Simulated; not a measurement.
# What PBEsol and r²SCAN cost for GeP4Te2

The system is a crystal of composition GeP4Te2. A relaxation of cell and atoms at the r²SCAN+rVV10 level (7 atoms, 6×6×6 k mesh) took 1.9 min, on 4 threads of an Arm Neoverse N1.

Starting cell: 7 atoms, space group I-4, edges of 6.285 Å, angles of 128.2°, 128.2° and 76.4°, 21.31 Å³ per atom. Relaxation of cell and atoms, computed with an electronic-structure code. Settings: plane waves to 500 eV with PAW; a 6×6×6 k mesh; no spin polarisation. r²SCAN+rVV10 took 1.9 min on 4 threads of an Arm Neoverse N1. Result: relaxed volume 21.72 Å³/atom, no gap.

Starting cell: 7 atoms, space group I-4, edges of 7.086 Å, angles of 128.8°, 128.8° and 75.4°, 30.08 Å³ per atom. Relaxation of cell and atoms, computed with an electronic-structure code. Settings: plane waves to 420 eV with PAW; a 6×6×6 k mesh; no spin polarisation. PBEsol took 70 s on 4 threads of an Arm Neoverse V2. Result: relaxed volume 21.31 Å³/atom, no gap.

The r²SCAN+rVV10 run was launched with `dft run input.yaml --threads 4 --pin off --max-ram 4608MiB --backend cpu --events-out ev --progress --plain --runs-dir out`.

Each time is the wall time of a single run on a host shared with other jobs, which makes it rough. The times of the program are those of a development build of December 2026. Results belong to these settings; their convergence is not shown here.
